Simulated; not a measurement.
# What PBE and HSE06 cost for SrGa15O24

The system is a supercell of composition SrGa15O24 with a charge of −1 per cell. A run at the HSE06 level (40 atoms, 1×1×1 shifted k mesh) needed 36 s, on 8 threads of an Intel Xeon Platinum 8175M (Skylake), building on an earlier run. Every run below took under a minute.

Cell: 40 atoms, edges of 5.399, 10.798 and 10.798 Å, angles of 55.9°, 10.06 Å³ per atom. Single points with forces, computed with an electronic-structure code. Settings: a 1×1×1 shifted k mesh; no spin polarisation. Each run used 8 threads of an Intel Xeon Platinum 8175M (Skylake).

| Method | Basis | Gap (eV) | Largest force (eV/Å) | Wall time | Notes |
| --- | --- | --- | --- | --- | --- |
| PBE | PAW (an earlier set), 550 eV | 3.36 | 0.016 | 6.5 s |  |
| r²SCAN | PAW (an earlier set), 500 eV | 4.00 | 0.253 | 7.1 s |  |
| HSE06 | PAW (an earlier set), 420 eV | 5.20 | 0.256 | 36 s | started from an earlier run; also populations and analysis of states |

No ratio to PBE is drawn for r²SCAN or HSE06, since the runs differ in settings. At one k point in this cell, the results of HSE06 may be off.

The HSE06 run was launched with `dft run input.yaml --threads 8 --pin off --max-ram 19783MiB --backend cpu --events-out ev --progress --plain --runs-dir out`.

Times are wall-clock times, each measured once on a host shared with other jobs, which makes it rough. The program was a development build of December 2026, and later builds may differ in speed. Gaps lie between the cell's highest filled and lowest empty level on the k mesh. The 1×1×1 mesh is coarse, and a denser one would cost more. Results belong to these settings; their convergence is not shown here.
